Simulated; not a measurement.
# Timings for Ge3Si3: PBE, CCSD(T) and more

Ge3Si3 has 6 atoms, and is taken here as neutral and with spin multiplicity 1. A run at the CCSD(T)/def2-SVP level (150 basis functions) took 35 s, on 4 threads of an Arm Neoverse V2, building on an earlier run.

Neighbour distances: Ge–Ge 2.44 Å, Ge–Si 2.36 to 2.56 Å, Si–Si 2.29 to 2.59 Å. Single points, computed with an electronic-structure code. Settings: no search from other starts; started from an earlier run. Each one ran with 4 threads of an Arm Neoverse V2.
- BLYP-D4 (def2-TZVP, 255 functions): 4.9 s; energy −7099.72973 hartree, HOMO–LUMO gap 1.46 eV
- PBE-D4 (def2-TZVP, 255 functions; also forces): 5.5 s; energy −7098.17602 hartree, HOMO–LUMO gap 1.49 eV, dipole 0.60 D
- r²SCAN-D4 (def2-TZVP, 255 functions): 13 s; energy −7099.40888 hartree, HOMO–LUMO gap 1.66 eV
- B3LYP-D4 (def2-TZVP, 255 functions): 11 s; energy −7099.70508 hartree, HOMO–LUMO gap 2.47 eV
- PBE0-D4 (def2-TZVP, 255 functions): 15 s; energy −7098.37738 hartree, HOMO–LUMO gap 2.76 eV
- CCSD(T) (def2-SVP, 150 functions; 42 frozen orbitals): 35 s; energy −7092.72244 hartree, correlation energy −0.99323 hartree

No ratio to PBE-D4/def2-TZVP is drawn for the higher levels, since the runs differ in settings.

The CCSD(T)/def2-SVP run was launched with `dft run in.yaml --threads 4 --pin off --events-out ev --progress --plain --max-ram 4787MiB`.

Times are wall-clock times, each measured once on a shared host, where other jobs can slow it. The program was a development build of December 2026, and later builds may differ in speed. Results belong to these settings; their convergence is not shown here.
